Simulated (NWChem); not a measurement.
# VN3H6O: results and run times by method

VN3H6O (SMILES [NH2][V]([NH2])([NH2])=[O]) has 11 atoms, and is taken here as neutral and with spin multiplicity 1. A run at the B3LYP/6-31G* level (102 basis functions) took 2.8 min in NWChem, on 1 thread of an Intel Xeon Platinum 8488C (Sapphire Rapids). Every run below took under five minutes.

Neighbour distances: V–O 1.56 Å, V–N 1.84 Å, N–H 1.01 Å. Single points with forces, run with NWChem 7.3.0. Hardware for each run: 1 thread of an Intel Xeon Platinum 8488C (Sapphire Rapids).

| Method | Basis | Energy (hartree) | HOMO–LUMO gap (eV) | Dipole (D) | Wall time |
| --- | --- | --- | --- | --- | --- |
| HF | 3-21G (75 functions) | −1178.65929 | – | – | 13 s |
| B3LYP | 6-31G* (102 functions) | −1187.14013 | 4.88 | 2.72 | 2.8 min |

No ratio is drawn from the two times, since the runs differ in settings.

The B3LYP/6-31G* run was launched with `python run.py`.

Times are wall-clock times, each measured once on a shared host, where other jobs can slow it. Results belong to these settings; their convergence is not shown here.
